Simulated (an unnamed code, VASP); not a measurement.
Cs3Bi: PBEsol and r²SCAN

The system is a crystal of composition Cs3Bi. A relaxation of cell and atoms at the r²SCAN+rVV10 level (4 atoms, 6×6×2 k mesh) took 2.2 min in the unnamed code, on 2 threads of an AMD EPYC 7R13 (Zen 3).

Starting cell: 4 atoms, space group P4/mmm, edges of 4.892, 4.892 and 10.259 Å, angles of 90°, 61.38 Å³ per atom. Relaxation of cell and atoms, run with the unnamed code. Further output: fields on a grid. Settings: plane waves to 500 eV with PAW; a 6×6×2 k mesh; no spin polarisation. r²SCAN+rVV10 took 2.2 min on 2 threads of an AMD EPYC 7R13 (Zen 3). Result: relaxed volume 60.15 Å³/atom, no gap.

The cell is the same as at the start above. Single point with forces and stress, run with VASP 6.6.1. Settings: plane waves to 500 eV with PAW (Bi_d, Cs_sv); a 6×6×2 k mesh; no spin polarisation; PBEsol. Result: no gap, pressure 0.0 GPa, largest force 0.010 eV/Å.

The r²SCAN+rVV10 run was launched with:
    dft run input.yaml --threads 2 --pin off --max-ram 29491MiB --backend cpu --events-out ev --progress --plain --runs-dir out

Times are wall-clock times, each measured once on a shared host, where other jobs can slow it. The unnamed code was a development build of December 2026, and later builds may differ in speed. The results hold for the settings shown, and need not be converged.
